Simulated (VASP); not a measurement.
# The cost of calculations on Be3Au

The system is a crystal of composition Be3Au. A run at the r²SCAN level (4 atoms, 12×12×10 k mesh) needed 6.7 min in VASP, with 1 MPI rank on an AMD EPYC (Zen 5). Every run below took under ten minutes.

Cell: 4 atoms, space group P6/mmm, edges of 4.039, 4.039 and 4.429 Å, angles of 90°, 90° and 120°, 15.65 Å³ per atom. Single points with forces and stress, computed with VASP 6.6.1. Settings: a 12×12×10 k mesh; no spin polarisation. Hardware for each run: 1 MPI rank on an AMD EPYC (Zen 5).

| Method | Basis | Gap (eV) | Pressure (GPa) | Wall time |
| --- | --- | --- | --- | --- |
| PBE | PAW (Au, Be), 600 eV | none | −0.1 | 68 s |
| r²SCAN | PAW (Au, Be), 660 eV | none | −1.1 | 6.7 min |

No cost ratio is given, since the runs differ in settings. The time of r²SCAN includes a first step with PBE, which took 83 s.

Each step of the r²SCAN run was launched with `mpirun -np 1 vasp_std > vasp.out`.

Each time is the wall time of a single run on a shared host, where other jobs can slow it. Results belong to these settings; their convergence is not shown here.
